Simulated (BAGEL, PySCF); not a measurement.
GaPH4S: results and run times by method

GaPH4S (SMILES S[PH][GaH2]) has 7 atoms, and is taken here as neutral and with spin multiplicity 1. A run at the G₀W₀@r2SCAN/def2-SVP level (88 basis functions) needed 9.3 s in PySCF, on 1 thread of an Arm Neoverse V1. Every run below took under a minute.

Neighbour distances include: Ga–P 2.36 Å, P–S 2.14 Å, Ga–H 1.58 to 1.59 Å, S–H 1.33 Å. Single points, computed with BAGEL 1.2.2. Settings: 6-31G* (76 functions); density fitting with qzvpp-jkfit. Hardware for each run: 1 thread of an Arm Neoverse V2.

Method  Energy (hartree)  HOMO–LUMO gap (eV)  Dipole (D)  Wall time
HF      −2663.50774       10.68               1.30        2.7 s
B3LYP   −2666.55626       4.91                1.16        12 s
PBE0    −2665.94658       5.40                1.12        12 s

No ratio to HF is drawn for B3LYP or PBE0, because of a very short run.

The geometry is the same as above. Single point, computed with PySCF 2.14.0. Settings: def2-SVP (88 functions). G₀W₀@r2SCAN took 9.3 s on 1 thread of an Arm Neoverse V1. Result: HOMO–LUMO gap 8.92 eV.

The GW gap is that between quasiparticle levels.

The G₀W₀@r2SCAN/def2-SVP run was launched with:
    OMP_NUM_THREADS=1 python calc.py

Times are wall-clock times, each measured once on a host shared with other jobs, which makes it rough. The results hold for the settings shown, and need not be converged.
